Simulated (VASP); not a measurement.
# The cost of calculations on NbP

The system is a crystal of composition NbP. A relaxation of cell and atoms at the r²SCAN level (4 atoms, 6×6×4 k mesh) finished in 31 min in VASP, with 8 MPI ranks on an Intel Xeon Platinum 8259CL (Cascade Lake).

Starting cell: 4 atoms, space group P4/nmm, edges of 3.735, 3.735 and 4.719 Å, angles of 90°, 16.45 Å³ per atom. Relaxations of cell and atoms, run with VASP 6.6.1. Settings: a 6×6×4 k mesh; no spin polarisation.
- PBE (plane waves to 600 eV with PAW (Nb_sv, P)): 37 min with 1 MPI rank on an AMD EPYC 7R13 (Zen 3); relaxed volume 16.41 Å³/atom, no gap
- r²SCAN (plane waves to 650 eV with PAW (Nb_sv, P)): 31 min with 8 MPI ranks on an Intel Xeon Platinum 8259CL (Cascade Lake); relaxed volume 16.31 Å³/atom, no gap

No ratio is drawn from the two times, since the runs differ in hardware and settings. The time of r²SCAN includes a first relaxation with PBE, which took 7.4 min.

Each step of the r²SCAN run was launched with `mpirun -np 8 vasp_std > vasp.out`.

Each time is the wall time of a single run on a shared host, where other jobs can slow it. The results hold for the settings shown, and need not be converged.
